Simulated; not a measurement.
# The cost of calculations on C4H6F2O2

C4H6F2O2 (SMILES CCC(F)(F)C(=O)O) has 14 atoms, and is taken here as neutral and with spin multiplicity 3, which need not be its ground state. A run at the PBE0/def2-SVPD level (220 basis functions) took 9.3 s, on 4 threads of an Arm Neoverse V2. Every run below took under ten seconds.

Neighbour distances include: C–F 1.35 to 1.37 Å, C–O 1.20 to 1.34 Å, C–C 1.52 to 1.54 Å, O–H 0.97 Å. Single point, computed with an electronic-structure code. Settings: def2-SVPD (220 functions); unrestricted. PBE0 took 9.3 s on 4 threads of an Arm Neoverse V2. Result: energy −505.13607 hartree.

Another geometry was used too. Neighbour distances include: C–F 1.36 Å, C–O 1.19 to 1.33 Å, C–C 1.52 to 1.54 Å, O–H 0.97 Å. Single point, computed with an electronic-structure code. Settings: def2-SVP (142 functions); unrestricted; no search from other starts. r²SCAN-D4 took 3.9 s on 4 threads of an Arm Neoverse V2. Result: energy −505.37863 hartree.

The PBE0/def2-SVPD run was launched with `dft run input.yaml --threads 4 --pin off --max-ram 7830MiB --events-out events.jsonl --progress --plain --runs-dir runs`.

Each time is the wall time of a single run on a shared host, where other jobs can slow it. The times of the program are those of a development build of December 2026. Unless noted, its times include a search for a lower state from other starts. The results hold for the settings shown, and need not be converged.
